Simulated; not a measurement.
# How long does CCSD(T) take for C6H13FHfN2?

C6H13FHfN2 has 23 atoms, and is taken here as neutral and with spin multiplicity 1. A run at the CCSD(T)/def2-SVP level (223 basis functions) needed 14 s, on one NVIDIA H100 GPU and 4 threads of an AMD EPYC 7R13 (Zen 3). Every run below took under a minute.

Neighbour distances include: Hf–F 1.92 Å, Hf–N 2.01 to 2.02 Å, Hf–C 2.21 to 2.94 Å, C–N 1.44 to 1.45 Å. Single points, run with an electronic-structure code. Settings: core potential. Hardware for each run: one NVIDIA H100 GPU and 4 threads of an AMD EPYC 7R13 (Zen 3).

| Method | Basis | Energy (hartree) | Correlation energy (hartree) | HOMO–LUMO gap (eV) | Dipole (D) | Wall time | Notes |
| --- | --- | --- | --- | --- | --- | --- | --- |
| BLYP-D4 | def2-TZVPP (517 functions) | −493.96394 | – | 3.89 | – | 2.9 s |  |
| revPBE-D4 | def2-TZVPP (517 functions) | −494.06906 | – | 3.92 | – | 2.6 s |  |
| B97M-V | def2-TZVPP (517 functions) | −494.06784 | – | 4.36 | – | 4.7 s |  |
| r²SCAN-D4 | def2-TZVPP (517 functions) | −493.88535 | – | 4.27 | 2.55 | 4.4 s | also forces |
| HSE06-D4 | def2-TZVPP (517 functions) | −493.56153 | – | 5.17 | – | 5.0 s |  |
| PBE0-D4 | def2-TZVPP (517 functions) | −493.58783 | – | 5.94 | – | 3.0 s |  |
| ωB97X-V | def2-TZVPP (517 functions) | −493.94533 | – | 10.35 | – | 7.5 s |  |
| PBE-QIDH | def2-TZVPP (517 functions) | −493.43400 | – | – | – | 8.0 s | 9 frozen orbitals |
| MP2 | def2-TZVPP (517 functions) | −492.87557 | −2.00835 | – | – | 5.5 s | 9 frozen orbitals |
| RPA@PBE | def2-TZVPP (517 functions) | −493.93126 | −3.18871 | – | – | 8.0 s | 9 frozen orbitals |
| CCSD(T) | def2-SVP (223 functions) | −492.05629 | −1.71882 | – | – | 14 s | 9 frozen orbitals |

No ratio to BLYP-D4/def2-TZVPP is drawn for the higher levels, because of different settings or a GPU on a shared host. A busy host probably lengthened the run of RPA@PBE/def2-TZVPP.

The CCSD(T)/def2-SVP run was launched with `dft run in.yaml --threads 4 --pin off --events-out ev --progress --plain --max-ram 46080MiB --backend cuda --devices 0, --max-vram 37GiB`.

Each time is the wall time of a single run on a shared host, where other jobs can slow it. Other jobs may have used the GPU too. The times of the program are those of a development build of December 2026. Unless noted, its times include a search for a lower state from other starts. The results hold for the settings shown, and need not be converged.
